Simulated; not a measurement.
# Timings for LiSr3BiO6: PBE and r²SCAN

The system is a periodic cell of composition LiSr3BiO6. A run at the r²SCAN level (22 atoms, 3×3×3 k mesh) needed 2.5 min, on 1 thread of an Intel Xeon Platinum 8375C (Ice Lake). Every run below took under five minutes.

Cell: 22 atoms, space group Cc, edges of 6.992, 6.992 and 6.991 Å, angles of 92.3°, 92.3° and 92.5°, 15.49 Å³ per atom. Single points with forces, stress, populations and field gradients, run with an electronic-structure code. Settings: a 3×3×3 k mesh; no spin polarisation. Hardware for each run: 1 thread of an Intel Xeon Platinum 8375C (Ice Lake).

| Method | Basis | Gap (eV) | Pressure (GPa) | Largest force (eV/Å) | Wall time |
| --- | --- | --- | --- | --- | --- |
| PBE | PAW, 420 eV | 1.93 | −1.4 | 0.128 | 82 s |
| r²SCAN | PAW, 500 eV | 2.38 | −4.5 | 0.459 | 2.5 min |

No ratio is drawn from the two times, since the runs differ in settings.

The r²SCAN run was launched with `dft run input.yaml --threads 1 --pin off --max-ram 2560MiB --backend cpu --events-out ev --progress --plain --runs-dir out`.

Each time is the wall time of a single run on a shared host, where other jobs can slow it. The program was a development build of December 2026, and later builds may differ in speed. Gaps are read on the k mesh, which can miss the band edges. Results belong to these settings; their convergence is not shown here.
